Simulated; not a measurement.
# What LDA and CCSD(T) cost for CH2OSTe

CH2OSTe (SMILES OC(=S)[TeH]) has 6 atoms, and is taken here as neutral and with spin multiplicity 1. A run at the CCSD(T)/def2-TZVPP level (182 basis functions) finished in 1.7 min, on 2 threads of an Arm Neoverse V1.

Neighbour distances include: C–Te 2.14 Å, C–S 1.61 Å, C–O 1.33 Å, Te–H 1.65 Å. Single points, run with an electronic-structure code. Settings: core potential. Each one ran with 2 threads of an Arm Neoverse V1.

| Method | Basis | Energy (hartree) | Correlation energy (hartree) | HOMO–LUMO gap (eV) | Dipole (D) | Wall time | Notes |
| --- | --- | --- | --- | --- | --- | --- | --- |
| LDA | def2-TZVPP (182 functions) | −778.14743 | – | 2.98 | – | 1.4 s |  |
| revPBE-D4 | def2-TZVPP (182 functions) | −780.74673 | – | 3.05 | – | 2.4 s |  |
| B97M-V | def2-TZVPP (182 functions) | −780.65009 | – | 3.38 | – | 9.5 s |  |
| r²SCAN-D4 | def2-TZVPP (182 functions) | −780.80704 | – | 3.39 | 3.14 | 6.0 s | also forces |
| CAM-B3LYP-D4 | def2-TZVPP (182 functions) | −780.74516 | – | 7.10 | – | 4.0 s |  |
| HSE06-D4 | def2-TZVPP (182 functions) | −780.51997 | – | 4.13 | – | 3.6 s |  |
| PBE0-D4 | def2-TZVPP (182 functions) | −780.53418 | – | 4.89 | – | 3.6 s |  |
| PBE-QIDH | def2-TZVPP (182 functions) | −780.25859 | – | – | – | 7.0 s | 11 frozen orbitals |
| MP2 | def2-QZVPP (326 functions) | −779.70694 | −1.24163 | – | – | 18 s | 11 frozen orbitals |
| RPA@PBE | def2-TZVPP (182 functions) | −779.88297 | −1.49372 | – | – | 6.5 s | 11 frozen orbitals |
| CCSD(T) | def2-TZVPP (182 functions) | −779.51671 | −1.06995 | – | – | 1.7 min | 11 frozen orbitals |

On like hardware and at like settings, PBE-QIDH/def2-TZVPP took about 4.8 times as long as LDA/def2-TZVPP, RPA@PBE/def2-TZVPP about 4.5 times and CCSD(T)/def2-TZVPP about 72 times. No ratio to LDA/def2-TZVPP is drawn for r²SCAN-D4/def2-TZVPP or MP2/def2-QZVPP, since the runs differ in settings.

The CCSD(T)/def2-TZVPP run was launched with `dft run in.yaml --threads 2 --pin off --events-out ev --progress --plain --max-ram 4352MiB`.

Times are wall-clock times, each measured once on a host shared with other jobs, which makes it rough. The times of the program are those of a development build of December 2026. Unless noted, its times include a search for a lower state from other starts. The results hold for the settings shown, and need not be converged.
